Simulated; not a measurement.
AlPNH4F at 2 levels of theory: results, times and hardware

AlPNH4F (SMILES N[PH][AlH][F]) has 8 atoms, and is taken here as neutral and with spin multiplicity 1. A run at the r²SCAN-D4/def2-SVP level (84 basis functions) finished in 1.5 s, on 2 threads of an Arm Neoverse V2. Every run below took under ten seconds.

Neighbour distances include: Al–P 2.34 Å, Al–F 1.65 Å, P–N 1.75 Å, P–H 1.42 Å. Single points, run with an electronic-structure code. Hardware for each run: 2 threads of an Arm Neoverse V2.

Method     Basis                    Energy (hartree)  Wall time  Notes
r²SCAN-D4  def2-SVP (84 functions)  −740.40944        1.5 s      no search from other starts
HF         STO-3G (32 functions)    −730.05900        0.10 s

No cost ratio is given, since the runs differ in settings.

The r²SCAN-D4/def2-SVP run was launched with:
    dft run input.yaml --threads 2 --pin off --max-ram 4350MiB --events-out events.jsonl --progress --plain --runs-dir runs

Times are wall-clock times, each measured once on a host shared with other jobs, which makes it rough. The program was a development build of December 2026, and later builds may differ in speed. Unless noted, its times include a search for a lower state from other starts. Results belong to these settings; their convergence is not shown here.
